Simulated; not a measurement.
# What PBE and RPA@PBE cost for MnF2

MnF2 has 3 atoms, and is taken here as neutral and with spin multiplicity 2. A run at the RPA@PBE/def2-TZVP level (107 basis functions) took 7.5 s, on 4 threads of an Arm Neoverse V1, building on an earlier run. Every run below took under a minute.

Neighbour distances: Mn–F 1.76 Å. Single points, run with an electronic-structure code. Settings: unrestricted; no search from other starts. Each run used 4 threads of an Arm Neoverse V1.

| Method | Basis | Energy (hartree) | Correlation energy (hartree) | Wall time | Notes |
| --- | --- | --- | --- | --- | --- |
| LDA | def2-TZVP (107 functions) | −1347.16928 | – | 2.7 s | started from an earlier run |
| PBE-D4 | def2-TZVP (107 functions) | −1350.39033 | – | 9.5 s | started from an earlier run; also forces |
| r²SCAN-D4 | def2-TZVP (107 functions) | −1350.71165 | – | 34 s | started from an earlier run |
| HF | def2-TZVP (107 functions) | −1348.76895 | – | 3.6 s | started from an earlier run |
| HSE06-D3(BJ) | def2-mTZVPP (81 functions) | −1350.36856 | – | 29 s | also forces |
| LC-ωPBE | def2-TZVP (107 functions) | −1350.50680 | – | 4.4 s | started from an earlier run |
| r²SCANh-D4 | def2-TZVP (107 functions) | −1350.68349 | – | 44 s | started from an earlier run |
| PBE-QIDH | def2-TZVP (107 functions) | −1350.19345 | – | 6.5 s | 7 frozen orbitals; started from an earlier run |
| MP2 | def2-TZVP (107 functions) | −1349.65110 | −0.88214 | 3.0 s | 7 frozen orbitals; started from an earlier run |
| RPA@PBE | def2-TZVP (107 functions) | −1350.04533 | −1.40565 | 7.5 s | 7 frozen orbitals; started from an earlier run |

No ratio to PBE-D4/def2-TZVP is drawn for the higher levels, since the runs differ in settings. ⟨S²⟩ of the unrestricted determinant reaches 2.69, against 0.75 for a pure spin state.

The RPA@PBE/def2-TZVP run was launched with `dft run in.yaml --threads 4 --pin off --events-out ev --progress --plain --max-ram 3916MiB`.

Each time is the wall time of a single run on a host shared with other jobs, which makes it rough. The program was a development build of December 2026, and later builds may differ in speed. The results hold for the settings shown, and need not be converged.
